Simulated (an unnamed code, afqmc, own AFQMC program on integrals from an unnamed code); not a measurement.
# Timings for CHSi: PBE, CCSD(T) and more

CHSi has 3 atoms, and is taken here with a charge of −1 and with spin multiplicity 5, which need not be its ground state. A run at the CCSD(T)/def2-QZVPPD level (172 basis functions) finished in 6.5 s in the unnamed code, on one NVIDIA H100 GPU and 1 thread of an AMD EPYC 7R13 (Zen 3).

Neighbour distances: Si–C 1.89 Å, C–H 1.10 Å. Single points, run with the unnamed code. Settings: unrestricted.

| Method | Basis | Energy (hartree) | Correlation energy (hartree) | Wall time | Hardware | Notes |
| --- | --- | --- | --- | --- | --- | --- |
| PBE | def2-TZVPD (89 functions) | −327.80321 | – | 6.0 s | 1 thread, AMD EPYC 7R13 (Zen 3) |  |
| r²SCAN | def2-TZVPD (89 functions) | −327.95864 | – | 2.9 s | 1 thread, AMD EPYC 7R13 (Zen 3) |  |
| B3LYP | def2-TZVPD (89 functions) | −328.02375 | – | 1.5 s | 1 thread, AMD EPYC 7R13 (Zen 3) |  |
| PBE0 | def2-TZVPD (89 functions) | −327.83607 | – | 1.5 s | 1 thread, AMD EPYC 7R13 (Zen 3) |  |
| ωB97M-V | def2-TZVPD (89 functions) | −327.95891 | – | 7.0 s | 1 thread, AMD EPYC 7R13 (Zen 3) |  |
| B2PLYP | def2-TZVPD (89 functions) | −327.84111 | – | 2.4 s | 1 thread, AMD EPYC 7R13 (Zen 3) | 6 frozen orbitals |
| CCSD(T) | def2-TZVPPD (102 functions) | −327.46938 | −0.23479 | 2.9 s | 1 × NVIDIA H100 + 1 thread, AMD EPYC 7R13 (Zen 3) | 6 frozen orbitals |
| CCSD(T) | def2-QZVPPD (172 functions) | −327.49348 | −0.24666 | 6.5 s | 1 × NVIDIA H100 + 1 thread, AMD EPYC 7R13 (Zen 3) | 6 frozen orbitals |
| CCSDT(Q) | aug-cc-pVDZ (59 functions) | −327.42926 | −0.20401 | 11 s | 1 × NVIDIA H100 + 1 thread, AMD EPYC 7R13 (Zen 3) | 6 frozen orbitals |

No ratio to PBE/def2-TZVPD is drawn for the higher levels, because of different hardware or settings or searches for a lower state. The highest filled level lies above zero in at least one run, where the extra charge is then held only by the finite basis.

The geometry is the same as above. Single point, run with afqmc (an in-house AFQMC program). Settings: aug-cc-pVDZ (59 functions); unrestricted; 10 correlated electrons; integrals made beforehand. AFQMC/CISD (phaseless, with the CISD trial state; statistical error 0.09 millihartree) result: energy −327.42830 hartree.

The CCSD(T)/def2-QZVPPD run was launched with `dft run in.yaml --threads 1 --pin off --events-out ev --progress --plain --max-ram 24576MiB --backend cuda --devices 0, --max-vram 18GiB`.

Each time is the wall time of a single run on a host shared with other jobs, which makes it rough. Other jobs may have used the GPU too. The unnamed code was a development build of December 2026, and later builds may differ in speed. Unless noted, its times include a search for a lower state from other starts. Results belong to these settings; their convergence is not shown here.
